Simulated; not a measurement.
C7H7BF6O2: results and run times by method

C7H7BF6O2 has 23 atoms, and is taken here with a charge of +1 and with spin multiplicity 2. A run at the PBE0-D4/def2-TZVP level (538 basis functions) needed 6.0 s, on one NVIDIA H100 GPU and 2 threads of an AMD EPYC 7R13 (Zen 3). Every run below took under ten seconds.

Neighbour distances include: C–F 1.32 to 1.34 Å, C–O 1.26 to 1.27 Å, B–O 1.58 to 1.59 Å, C–C 1.39 to 1.53 Å. Single points, run with an electronic-structure code. Settings: def2-TZVP (538 functions); unrestricted; no search from other starts; density fitting. Hardware for each run: one NVIDIA H100 GPU and 2 threads of an AMD EPYC 7R13 (Zen 3).

Method        Energy (hartree)  Wall time  Notes
PBE-D4        −1044.42190       3.2 s      started from an earlier run
CAM-B3LYP-D4  −1045.15516       4.5 s      started from an earlier run
PBE0-D4       −1044.42218       6.0 s

No ratio to PBE-D4 is drawn for CAM-B3LYP-D4 or PBE0-D4, because of different settings or a start from an earlier run.

The PBE0-D4 run was launched with:
    dft run in.yaml --threads 2 --pin off --events-out ev --progress --plain --max-ram 22528MiB --backend cuda --devices 0, --max-vram 18GiB

Each time is the wall time of a single run on a shared host, where other jobs can slow it. Other jobs may have used the GPU too. The program was a development build of December 2026, and later builds may differ in speed. Results belong to these settings; their convergence is not shown here.
